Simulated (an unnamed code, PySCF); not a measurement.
# C3H4ClN3 at 4 levels of theory: results, times and hardware

C3H4ClN3 (SMILES Cc1nc(Cl)n[nH]1) has 11 atoms, and is taken here as neutral and with spin multiplicity 1. A run at the CCSD(T)/def2-SVP level (122 basis functions) took 20 s in the unnamed code, on 2 threads of an Intel Xeon at 2.7 GHz.

Neighbour distances include: C–Cl 1.72 Å, N–N 1.35 Å, C–N 1.32 to 1.36 Å, C–C 1.49 Å. Single points, computed with the unnamed code. Each run used 2 threads of an Intel Xeon at 2.7 GHz.

| Method | Basis | Energy (hartree) | Correlation energy (hartree) | Wall time | Notes |
| --- | --- | --- | --- | --- | --- |
| MP2 | def2-TZVPP (284 functions) | −740.15013 | −1.27061 | 14 s | 11 frozen orbitals |
| CCSD(T) | def2-SVP (122 functions) | −739.49660 | −1.09590 | 20 s | 11 frozen orbitals |

No ratio is drawn from the two times, since the runs differ in settings.

Another geometry was used too. Neighbour distances include: C–Cl 1.70 Å, N–N 1.34 Å, C–N 1.32 to 1.35 Å, C–C 1.48 Å. NMR calculation, computed with PySCF 2.14.0 (with in-house routines). Settings: pcSseg-1 (146 functions); density fitting; continuum solvent, dichloromethane; PBE. Result: mean C shielding 72.3 ppm, mean H shielding 26.90 ppm, HOMO–LUMO gap 5.28 eV.

Another geometry was used too. Neighbour distances include: C–Cl 1.68 Å, N–N 1.34 Å, C–N 1.31 to 1.35 Å, C–C 1.48 Å. Single point, run with the unnamed code. Settings: def2-SVP (122 functions); no search from other starts. r²SCAN-D4 took 2.4 s on 2 threads of an Intel Xeon at 2.7 GHz. Result: energy −740.63924 hartree.

The CCSD(T)/def2-SVP run was launched with `dft run input.yaml --threads 2 --pin off --max-ram 4350MiB --events-out events.jsonl --progress --plain --runs-dir runs`.

Times are wall-clock times, each measured once on a host shared with other jobs, which makes it rough. The unnamed code was a development build of December 2026, and later builds may differ in speed. Unless noted, its times include a search for a lower state from other starts. The results hold for the settings shown, and need not be converged.
